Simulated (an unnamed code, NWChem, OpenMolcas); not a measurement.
How long does CCSD(T) take for C2H5AlF?

C2H5AlF has 9 atoms, and is taken here with a charge of +1 and with spin multiplicity 1. A run at the CCSD(T)/def2-SVP level (85 basis functions) finished in 19 s in the unnamed code, on 1 thread of an Arm Neoverse V1.

Neighbour distances: Al–F 1.66 Å, Al–C 1.92 to 1.94 Å, C–H 1.09 Å. Single points, run with the unnamed code. Settings: def2-SVP (85 functions). Hardware for each run: 1 thread of an Arm Neoverse V1.

Method    Energy (hartree)  Correlation energy (hartree)  HOMO–LUMO gap (eV)  Wall time  Notes
PBE       −420.59616        –                             –                   11 s
revPBE    −420.83609        –                             –                   12 s
r²SCAN    −420.82309        –                             0.01                26 s
HF        −419.50715        –                             8.99                2.5 s
B3LYP     −420.97166        –                             0.98                16 s
HSE06     −420.61822        –                             0.50                17 s
ωB97M-V   −420.85728        –                             5.86                1.8 min
PBE-QIDH  −420.47687        –                             –                   12 s       8 frozen orbitals
MP2       −419.99448        −0.48733                      –                   3.0 s      8 frozen orbitals
RPA@PBE0  −420.22904        −0.74238                      –                   32 s       8 frozen orbitals
CCSD(T)   −420.04907        −0.54192                      –                   19 s       8 frozen orbitals

With matching settings and hardware, MP2 took about 1.2 times as long as HF. No ratio to HF is drawn for the other higher levels, because of different settings, searches for a lower state or possibly different loads on the hosts. MP2 gives 90 % of the correlation energy of CCSD(T).

The geometry is the same as above. Single points, run with OpenMolcas 26.06. Settings: def2-SVP (85 functions). Each one ran with 1 thread of an AMD EPYC 9R14 (Zen 4).

Method   Energy (hartree)  Correlation energy (hartree)  HOMO–LUMO gap (eV)  Notes
PBE      −420.59615        –                             0.08
r²SCAN   −420.82155        –                             0.66
HF       −419.50715        –                             8.99
PBE0     −420.63303        –                             1.19
B2PLYP   −420.66253        –                             –                   8 frozen orbitals
MP2      −419.99448        −0.48733                      –                   8 frozen orbitals
CCSD(T)  −420.04907        −0.54192                      –                   8 frozen orbitals

MP2 gives 90 % of the correlation energy of CCSD(T).

The geometry is the same as above. Single points, run with NWChem 7.3.0. Settings: def2-SVP (85 functions). Hardware for each run: 1 thread of an Intel Xeon Platinum 8488C (Sapphire Rapids).

Method   Energy (hartree)  Correlation energy (hartree)  HOMO–LUMO gap (eV)  Notes
HF       −419.50715        –                             8.99
PBE0     −420.63303        –                             1.19
MP2      −419.99448        −0.48733                      –                   8 frozen orbitals
CCSD(T)  −420.04907        −0.54192                      –                   8 frozen orbitals

No ratio to HF is drawn for PBE0, MP2 or CCSD(T), since the runs differ in settings. MP2 gives 90 % of the correlation energy of CCSD(T).

The CCSD(T) (unnamed code) run was launched with:
    dft run in.yaml --threads 1 --pin off --max-ram 3480MiB --events-out events.jsonl --progress --plain --runs-dir runs

Times are wall-clock times, each measured once on a host shared with other jobs, which makes it rough. The times of the unnamed code are those of a development build of December 2026. Unless noted, its times include a search for a lower state from other starts. Results belong to these settings; their convergence is not shown here.
